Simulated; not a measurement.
# How long does CCSD(T) take for C2H10AlNO?

C2H10AlNO (SMILES C[O][AlH-]([CH3])[NH3+]) has 15 atoms, and is taken here as neutral and with spin multiplicity 1. A run at the CCSD(T)/def2-SVP level (124 basis functions) finished in 15 s, on 2 threads of an Arm Neoverse V2.

Neighbour distances include: Al–O 1.75 Å, Al–N 2.05 Å, Al–C 1.97 Å, C–O 1.38 Å. Single points, computed with an electronic-structure code. Each run used 2 threads of an Arm Neoverse V2.
- MP2 (def2-TZVPP, 306 functions; 9 frozen orbitals): 6.9 s; energy −453.87910 hartree, correlation energy −0.91576 hartree
- CCSD(T) (def2-SVP, 124 functions; 9 frozen orbitals): 15 s; energy −453.44563 hartree, correlation energy −0.81345 hartree

No cost ratio is given, since the runs differ in settings.

Another geometry was used too. Neighbour distances include: Al–O 1.66 Å, Al–N 2.11 Å, Al–C 2.01 Å, C–O 1.39 Å. Single point, computed with an electronic-structure code. Settings: def2-SVP (124 functions); no search from other starts. r²SCAN-D4 took 2.1 s on 2 threads of an Arm Neoverse V2. Result: energy −454.31842 hartree, HOMO–LUMO gap 5.80 eV.

The CCSD(T)/def2-SVP run was launched with `dft run input.yaml --threads 2 --pin off --max-ram 5220MiB --events-out events.jsonl --progress --plain --runs-dir runs`.

Times are wall-clock times, each measured once on a host shared with other jobs, which makes it rough. The program was a development build of December 2026, and later builds may differ in speed. Unless noted, its times include a search for a lower state from other starts. Results belong to these settings; their convergence is not shown here.
